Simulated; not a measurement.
What LDA and CCSD(T) cost for CH5FNPSSi

CH5FNPSSi (SMILES F[SiH2]P1NCS1) has 11 atoms, and is taken here as neutral and with spin multiplicity 1. A run at the CCSD(T)/def2-TZVPP level (289 basis functions) took 4.6 min, on 4 threads of an Arm Neoverse V2. Every run below took under five minutes.

Neighbour distances include: P–S 2.14 Å, Si–P 2.28 Å, Si–F 1.61 Å, P–N 1.74 Å. Single points, run with an electronic-structure code. Hardware for each run: 4 threads of an Arm Neoverse V2.

Method      Basis                       Energy (hartree)  Correlation energy (hartree)  HOMO–LUMO gap (eV)  Dipole (D)  Wall time  Notes
LDA         def2-TZVPP (289 functions)  −1219.68187       –                             2.50                –           1.6 s
BLYP-D4     def2-TZVPP (289 functions)  −1224.88770       –                             2.64                –           2.8 s
B97M-V      def2-TZVPP (289 functions)  −1224.60813       –                             3.11                –           12 s
r²SCAN-D4   def2-TZVPP (289 functions)  −1224.74360       –                             2.95                1.72        6.5 s      also forces
HSE06-D4    def2-TZVPP (289 functions)  −1224.30186       –                             3.84                –           4.5 s
PBE0-D4     def2-TZVPP (289 functions)  −1224.33225       –                             4.61                –           4.2 s
r²SCAN0-D4  def2-TZVPP (289 functions)  −1224.70606       –                             4.82                –           7.5 s
PBE-QIDH    def2-TZVPP (289 functions)  −1224.03833       –                             –                   –           8.5 s      18 frozen orbitals
MP2         def2-QZVPP (531 functions)  −1223.22322       −1.15092                      –                   –           29 s       18 frozen orbitals
RPA@PBE     def2-TZVPP (289 functions)  −1223.68705       −1.73800                      –                   –           7.0 s      18 frozen orbitals
CCSD(T)     def2-TZVPP (289 functions)  −1223.19420       −1.16139                      –                   –           4.6 min    18 frozen orbitals

On like hardware and at like settings, PBE-QIDH/def2-TZVPP took about 5.2 times as long as LDA/def2-TZVPP, RPA@PBE/def2-TZVPP about 4.2 times and CCSD(T)/def2-TZVPP about 170 times. No ratio to LDA/def2-TZVPP is drawn for r²SCAN-D4/def2-TZVPP or MP2/def2-QZVPP, since the runs differ in settings.

The CCSD(T)/def2-TZVPP run was launched with:
    dft run in.yaml --threads 4 --pin off --events-out ev --progress --plain --max-ram 10444MiB

Times are wall-clock times, each measured once on a shared host, where other jobs can slow it. The times of the program are those of a development build of December 2026. Unless noted, its times include a search for a lower state from other starts. Results belong to these settings; their convergence is not shown here.
